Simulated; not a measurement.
# C3Ti3: results and run times by method

C3Ti3 has 6 atoms, and is taken here with a charge of +1 and with spin multiplicity 2. A run at the PBE0-D4/def2-TZVP level (228 basis functions) finished in 66 s, on 4 threads of an Arm Neoverse V1. Every run below took under five minutes.

Neighbour distances: Ti–Ti 2.49 to 3.53 Å, Ti–C 1.88 to 2.27 Å, C–C 1.44 to 1.60 Å. Single points, computed with an electronic-structure code. Settings: def2-TZVP (228 functions); unrestricted; no search from other starts. Each one ran with 4 threads of an Arm Neoverse V1.

| Method | Energy (hartree) | Wall time | Notes |
| --- | --- | --- | --- |
| PBE-D4 | −2661.59023 | 14 s | started from an earlier run |
| r²SCAN-D4 | −2662.19783 | 40 s | started from an earlier run |
| PBE0-D4 | −2661.57216 | 66 s |  |

No ratio to PBE-D4 is drawn for r²SCAN-D4 or PBE0-D4, because of different settings or a start from an earlier run. ⟨S²⟩ of the unrestricted determinant reaches 1.33, against 0.75 for a pure spin state.

The PBE0-D4 run was launched with `dft run in.yaml --threads 4 --pin off --events-out ev --progress --plain --max-ram 4787MiB`.

Each time is the wall time of a single run on a host shared with other jobs, which makes it rough. The times of the program are those of a development build of December 2026. Results belong to these settings; their convergence is not shown here.
